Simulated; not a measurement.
# C6H9Br: results and run times by method

C6H9Br (SMILES BrC1CCC2CC12) has 16 atoms, and is taken here as neutral and with spin multiplicity 1. A run at the CCSD(T)/def2-SVP level (161 basis functions) finished in 63 s, on 4 threads of an Arm Neoverse V1. Every run below took under five minutes.

Neighbour distances: C–Br 2.00 Å, C–C 1.51 to 1.54 Å, C–H 1.09 to 1.10 Å. Single points, run with an electronic-structure code. Hardware for each run: 4 threads of an Arm Neoverse V1.

| Method | Basis | Energy (hartree) | Correlation energy (hartree) | Wall time | Notes |
| --- | --- | --- | --- | --- | --- |
| MP2 | def2-TZVPP (360 functions) | −2806.20611 | −1.28708 | 13 s | 15 frozen orbitals |
| CCSD(T) | def2-SVP (161 functions) | −2805.51283 | −1.15847 | 63 s | 15 frozen orbitals |

No cost ratio is given, since the runs differ in settings.

Another geometry was used too. Neighbour distances: C–Br 1.98 Å, C–C 1.50 to 1.53 Å, C–H 1.08 to 1.09 Å. Single point, run with an electronic-structure code. Settings: def2-SVP (161 functions); no search from other starts. r²SCAN-D4 took 2.8 s on 4 threads of an Arm Neoverse V1. Result: energy −2807.56173 hartree.

The CCSD(T)/def2-SVP run was launched with `dft run input.yaml --threads 4 --pin off --max-ram 7830MiB --events-out events.jsonl --progress --plain --runs-dir runs`.

Times are wall-clock times, each measured once on a host shared with other jobs, which makes it rough. The times of the program are those of a development build of December 2026. Unless noted, its times include a search for a lower state from other starts. Results belong to these settings; their convergence is not shown here.
